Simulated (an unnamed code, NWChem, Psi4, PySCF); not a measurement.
# Timings for C5H6: PBE, CCSD(T) and more

C5H6 (SMILES C#CC=CC) has 11 atoms, and is taken here as neutral and with spin multiplicity 1. A run at the CCSD(T)/def2-TZVPP level (239 basis functions) needed 2.1 min in the unnamed code, on 2 threads of an AMD EPYC 9R45 (Zen 5).

Neighbour distances: C–C 1.20 to 1.49 Å, C–H 1.06 to 1.09 Å. Single points, computed with the unnamed code. Hardware for each run: 2 threads of an AMD EPYC 9R45 (Zen 5).

| Method | Basis | Energy (hartree) | Correlation energy (hartree) | HOMO–LUMO gap (eV) | Dipole (D) | Wall time | Notes |
| --- | --- | --- | --- | --- | --- | --- | --- |
| BLYP-D4 | def2-TZVPP (239 functions) | −194.05775 | – | 4.14 | – | 1.1 s |  |
| revPBE-D4 | def2-TZVPP (239 functions) | −194.09673 | – | 4.18 | – | 1.1 s |  |
| B97M-V | def2-TZVPP (239 functions) | −194.13417 | – | 4.58 | – | 3.7 s |  |
| r²SCAN-D4 | def2-TZVPP (239 functions) | −194.00477 | – | 4.50 | 1.18 | 2.0 s | also forces |
| HSE06-D4 | def2-TZVPP (239 functions) | −193.87477 | – | 5.36 | – | 1.4 s |  |
| PBE0-D4 | def2-TZVPP (239 functions) | −193.88675 | – | 6.13 | – | 1.2 s |  |
| ωB97X-V | def2-TZVPP (239 functions) | −194.06359 | – | 10.50 | – | 3.4 s |  |
| B2PLYP | def2-TZVPP (239 functions) | −193.94993 | – | – | – | 2.6 s | 5 frozen orbitals |
| MP2 | def2-QZVPP (465 functions) | −193.67655 | −0.84517 | – | – | 11 s | 5 frozen orbitals |
| RPA@PBE | def2-TZVPP (239 functions) | −194.07632 | −1.29857 | – | – | 2.5 s | 5 frozen orbitals |
| CCSD(T) | def2-TZVPP (239 functions) | −193.69172 | −0.86866 | – | – | 2.1 min | 5 frozen orbitals |

With matching settings and hardware, B2PLYP/def2-TZVPP took about 2.5 times as long as BLYP-D4/def2-TZVPP, RPA@PBE/def2-TZVPP about 2.3 times and CCSD(T)/def2-TZVPP about 120 times. No ratio to BLYP-D4/def2-TZVPP is drawn for r²SCAN-D4/def2-TZVPP or MP2/def2-QZVPP, since the runs differ in settings.

Another geometry was used too. Neighbour distances: C–C 1.20 to 1.48 Å, C–H 1.06 to 1.09 Å. Single points, computed with Psi4 1.11. Settings: cc-pVDZ (100 functions).

| Method | Energy (hartree) | Correlation energy (hartree) | HOMO–LUMO gap (eV) | Dipole (D) | Hardware | Notes |
| --- | --- | --- | --- | --- | --- | --- |
| SVWN5 | −192.22571 | – | 4.17 | 1.12 | 1 thread, Intel Xeon Platinum 8488C (Sapphire Rapids) |  |
| r²SCAN | −193.93891 | – | 4.56 | 1.13 | 1 thread, AMD EPYC 9R14 (Zen 4) | also forces |
| HF | −192.76413 | – | 12.36 | 1.13 | 1 thread, AMD EPYC 9R14 (Zen 4) |  |
| ωB97M-V | −193.96196 | – | 10.46 | 1.05 | 1 thread, Intel Xeon Platinum 8488C (Sapphire Rapids) |  |
| B2PLYP | −193.84095 | – | – | – | 1 thread, AMD EPYC 9R45 (Zen 5) | 5 frozen orbitals; density fitting for correlation |
| MP2 | −193.41995 | −0.65582 | – | – | 1 thread, AMD EPYC 9R14 (Zen 4) | 5 frozen orbitals |
| MP3 | −193.45649 | −0.69236 | – | – | 1 thread, Intel Xeon 6975P-C (Granite Rapids) | 5 frozen orbitals |
| CCSD(T) | −193.49304 | −0.72891 | – | – | 1 thread, Intel Xeon Platinum 8488C (Sapphire Rapids) | 5 frozen orbitals |

No ratio to SVWN5 is drawn for the higher levels, because of different hardware or settings or possibly different loads on the hosts. MP2 gives 90 % of the correlation energy of CCSD(T).

The geometry is the same as just above. Single points, run with NWChem 7.3.0. Settings: cc-pVDZ (100 functions).

| Method | Energy (hartree) | Correlation energy (hartree) | HOMO–LUMO gap (eV) | Dipole (D) | Hardware | Notes |
| --- | --- | --- | --- | --- | --- | --- |
| PBE | −193.79354 | – | 4.22 | 1.08 | 1 thread, Intel Xeon Platinum 8488C (Sapphire Rapids) | also forces |
| r²SCAN | −193.93880 | – | 4.56 | 1.13 | 1 thread, Intel Xeon 6975P-C (Granite Rapids) | also forces |
| HF | −192.76413 | – | 12.36 | 1.13 | 1 thread, AMD EPYC 9R45 (Zen 5) | also forces |
| ωB97X | −194.00376 | – | 10.62 | 1.08 | 1 thread, Intel Xeon Platinum 8488C (Sapphire Rapids) | also forces |
| B2PLYP | −193.84097 | – | – | – | 1 thread, Intel Xeon Platinum 8488C (Sapphire Rapids) | 5 frozen orbitals |
| MP2 | −193.41995 | −0.65582 | – | – | 1 thread, AMD EPYC 7B13 (Zen 3) | 5 frozen orbitals; also forces |
| CCSD(T) | −193.49304 | −0.72891 | – | – | 1 thread, Intel Xeon Platinum 8488C (Sapphire Rapids) | 5 frozen orbitals |

No ratio to PBE is drawn for the higher levels, because of different hardware or settings or possibly different loads on the hosts. MP2 gives 90 % of the correlation energy of CCSD(T).

The geometry is the same as just above. Single points, run with PySCF 2.14.0.

| Method | Basis | Energy (hartree) | Correlation energy (hartree) | HOMO–LUMO gap (eV) | Dipole (D) | Hardware | Notes |
| --- | --- | --- | --- | --- | --- | --- | --- |
| PBE | cc-pVDZ (100 functions) | −193.79354 | – | 4.22 | 1.08 | 1 thread, Arm Neoverse V2 |  |
| r²SCAN | cc-pVDZ (100 functions) | −193.93889 | – | 4.56 | 1.13 | 1 thread, Arm Neoverse V2 |  |
| PBE0 | cc-pVDZ (100 functions) | −193.81961 | – | 6.22 | 1.10 | 1 thread, Arm Neoverse V2 |  |
| B2PLYP | cc-pVDZ (100 functions) | −193.84097 | – | – | – | 1 thread, Arm Neoverse V2 | 5 frozen orbitals |
| MP2 | pcseg-1 (100 functions) | −193.35657 | −0.65879 | – | – | 1 thread, Intel Xeon at 2.7 GHz | 5 frozen orbitals; also forces |
| CCSD(T) | cc-pVDZ (100 functions) | −193.49304 | −0.72891 | – | – | 1 thread, Arm Neoverse V2 | 5 frozen orbitals |

The CCSD(T)/def2-TZVPP run was launched with `dft run in.yaml --threads 2 --pin off --events-out ev --progress --plain --max-ram 4352MiB`.

Each time is the wall time of a single run on a shared host, where other jobs can slow it. The times of the unnamed code are those of a development build of December 2026. Unless noted, its times include a search for a lower state from other starts. Results belong to these settings; their convergence is not shown here.
